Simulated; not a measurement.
The cost of calculations on C2H3NOSe

C2H3NOSe (SMILES C=[Se].N=C=O) has 8 atoms, and is taken here as neutral and with spin multiplicity 1. A run at the r²SCAN-D4/def2-SVP level (103 basis functions) finished in 0.48 s, on 2 threads of an AMD EPYC 9R45 (Zen 5). Every run below took under ten seconds.

Neighbour distances include: C–Se 1.74 Å, C–O 1.16 Å, C–N 1.19 Å, N–H 0.99 Å. No bond of normal length joins CH2Se and CHNO, which come within 2.79 Å. Single points, run with an electronic-structure code. Hardware for each run: 2 threads of an AMD EPYC 9R45 (Zen 5).

Method     Basis                     Energy (hartree)  Wall time  Notes
r²SCAN-D4  def2-SVP (103 functions)  −2608.92791       0.48 s     no search from other starts
HF         STO-3G (41 functions)     −2577.54064       0.10 s

No ratio is drawn from the two times, since the runs differ in settings.

The r²SCAN-D4/def2-SVP run was launched with:
    dft run input.yaml --threads 2 --pin off --max-ram 4350MiB --events-out events.jsonl --progress --plain --runs-dir runs

Each time is the wall time of a single run on a host shared with other jobs, which makes it rough. The program was a development build of December 2026, and later builds may differ in speed. Unless noted, its times include a search for a lower state from other starts. Results belong to these settings; their convergence is not shown here.
